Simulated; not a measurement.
# C2H10N2Zr at 2 levels of theory: results, times and hardware

C2H10N2Zr has 15 atoms, and is taken here as neutral and with spin multiplicity 1. A run at the r²SCAN-D4/def2-SVP level (137 basis functions) took 3.6 s, on 2 threads of an Arm Neoverse V2. Every run below took under ten seconds.

Neighbour distances include: Zr–N 2.69 to 3.04 Å, Zr–C 2.21 Å, C–N 1.47 to 1.48 Å, C–C 1.54 Å. Single points, run with an electronic-structure code. Hardware for each run: 2 threads of an Arm Neoverse V2.
- r²SCAN-D4 (def2-SVP, 137 functions; no search from other starts; core potential): 3.6 s; energy −238.46804 hartree, HOMO–LUMO gap 2.63 eV
- HF (STO-3G, 57 functions): 0.52 s; energy −3691.27179 hartree

No cost ratio is given, since the runs differ in settings.

The r²SCAN-D4/def2-SVP run was launched with `dft run input.yaml --threads 2 --pin off --max-ram 6090MiB --events-out events.jsonl --progress --plain --runs-dir runs`.

Times are wall-clock times, each measured once on a shared host, where other jobs can slow it. The program was a development build of December 2026, and later builds may differ in speed. Unless noted, its times include a search for a lower state from other starts. Results belong to these settings; their convergence is not shown here.
